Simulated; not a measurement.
# Si2H4S at 8 levels of theory: results, times and hardware

Si2H4S has 7 atoms, and is taken here with a charge of +1 and with spin multiplicity 2. A run at the CCSD(T)/def2-TZVPP level (182 basis functions) took 90 s, on 2 threads of an Intel Xeon 6975P-C (Granite Rapids). Every run below took under five minutes.

Neighbour distances: Si–S 2.15 Å, Si–Si 2.24 Å, Si–H 1.48 Å. Single points, run with an electronic-structure code. Settings: unrestricted. Each run used 2 threads of an Intel Xeon 6975P-C (Granite Rapids).

| Method | Basis | Energy (hartree) | Correlation energy (hartree) | Wall time | Notes |
| --- | --- | --- | --- | --- | --- |
| PBE-D4 | def2-TZVPP (182 functions) | −978.82681 | – | 8.0 s |  |
| r²SCAN-D4 | def2-TZVPP (182 functions) | −979.21553 | – | 7.0 s |  |
| B3LYP-D4 | def2-TZVPP (182 functions) | −979.36017 | – | 13 s |  |
| PBE0-D4 | def2-TZVPP (182 functions) | −978.91448 | – | 7.5 s |  |
| ωB97M-V | def2-TZVPP (182 functions) | −979.21560 | – | 19 s |  |
| B2PLYP | def2-TZVPP (182 functions) | −978.91925 | – | 8.0 s | 15 frozen orbitals |
| MP2 | def2-QZVPP (330 functions) | −977.90998 | −0.41393 | 26 s | 15 frozen orbitals |
| CCSD(T) | def2-TZVPP (182 functions) | −977.91860 | −0.45174 | 90 s | 15 frozen orbitals |

No ratio to PBE-D4/def2-TZVPP is drawn for the higher levels, because of different settings or searches for a lower state.

The CCSD(T)/def2-TZVPP run was launched with `dft run in.yaml --threads 2 --pin off --events-out ev --progress --plain --max-ram 4352MiB`.

Each time is the wall time of a single run on a shared host, where other jobs can slow it. The program was a development build of December 2026, and later builds may differ in speed. Unless noted, its times include a search for a lower state from other starts. Results belong to these settings; their convergence is not shown here.
